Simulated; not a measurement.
# Timings for C2H8BSi: r²SCAN, CCSD(T) and more

C2H8BSi (SMILES CB(C)[SiH2]) has 12 atoms, and is taken here as neutral and with spin multiplicity 2. A run at the CCSD(T)/def2-SVP level (100 basis functions) finished in 20 s, on 2 threads of an Arm Neoverse V2. Every run below took under a minute.

Neighbour distances: B–Si 1.97 Å, B–C 1.58 Å, Si–H 1.49 Å, C–H 1.10 to 1.11 Å. Single points, computed with an electronic-structure code. Settings: unrestricted. Hardware for each run: 2 threads of an Arm Neoverse V2.

| Method | Basis | Energy (hartree) | Correlation energy (hartree) | Dipole (D) | Wall time | Notes |
| --- | --- | --- | --- | --- | --- | --- |
| PBE0 | def2-TZVPD (226 functions) | −395.10720 | – | 0.44 | 11 s | also forces |
| MP2 | def2-TZVPP (247 functions) | −394.58517 | −0.56571 | – | 7.2 s | 8 frozen orbitals |
| CCSD(T) | def2-SVP (100 functions) | −394.34697 | −0.53944 | – | 20 s | 8 frozen orbitals |

No ratio to PBE0/def2-TZVPD is drawn for MP2/def2-TZVPP or CCSD(T)/def2-SVP, since the runs differ in settings.

Another geometry was used too. Neighbour distances: B–Si 1.89 Å, B–C 1.60 Å, Si–H 1.47 Å, C–H 1.09 Å. Single point, computed with an electronic-structure code. Settings: def2-SVP (100 functions); unrestricted; no search from other starts. r²SCAN-D4 took 3.0 s on 2 threads of an Arm Neoverse V2. Result: energy −395.05516 hartree.

The CCSD(T)/def2-SVP run was launched with `dft run input.yaml --threads 2 --pin off --max-ram 4350MiB --events-out events.jsonl --progress --plain --runs-dir runs`.

Each time is the wall time of a single run on a shared host, where other jobs can slow it. The program was a development build of December 2026, and later builds may differ in speed. Unless noted, its times include a search for a lower state from other starts. The results hold for the settings shown, and need not be converged.
